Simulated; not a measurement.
# What PBE and PBE0 cost for C24H19S2

C24H19S2 has 45 atoms, and is taken here as neutral and with spin multiplicity 2. A run at the PBE0-D4/def2-TZVP level (932 basis functions) needed 18 s, on one NVIDIA H100 GPU and 2 threads of an AMD EPYC 7R13 (Zen 3). Every run below took under a minute.

Neighbour distances: C–S 1.76 to 1.80 Å, C–C 1.39 to 1.42 Å, C–H 1.10 Å. Single points, run with an electronic-structure code. Settings: def2-TZVP (932 functions); unrestricted; no search from other starts; density fitting. Hardware for each run: one NVIDIA H100 GPU and 2 threads of an AMD EPYC 7R13 (Zen 3).
- LDA (started from an earlier run): 11 s; energy −1711.40486 hartree
- PBE-D4 (started from an earlier run): 14 s; energy −1721.15779 hartree
- PBE0-D4: 18 s; energy −1721.28190 hartree

No ratio to PBE-D4 is drawn for PBE0-D4, since the runs differ in settings.

The PBE0-D4 run was launched with `dft run in.yaml --threads 2 --pin off --events-out ev --progress --plain --max-ram 22528MiB --backend cuda --devices 0, --max-vram 18GiB`.

Times are wall-clock times, each measured once on a shared host, where other jobs can slow it. Other jobs may have used the GPU too. The times of the program are those of a development build of December 2026. The results hold for the settings shown, and need not be converged.
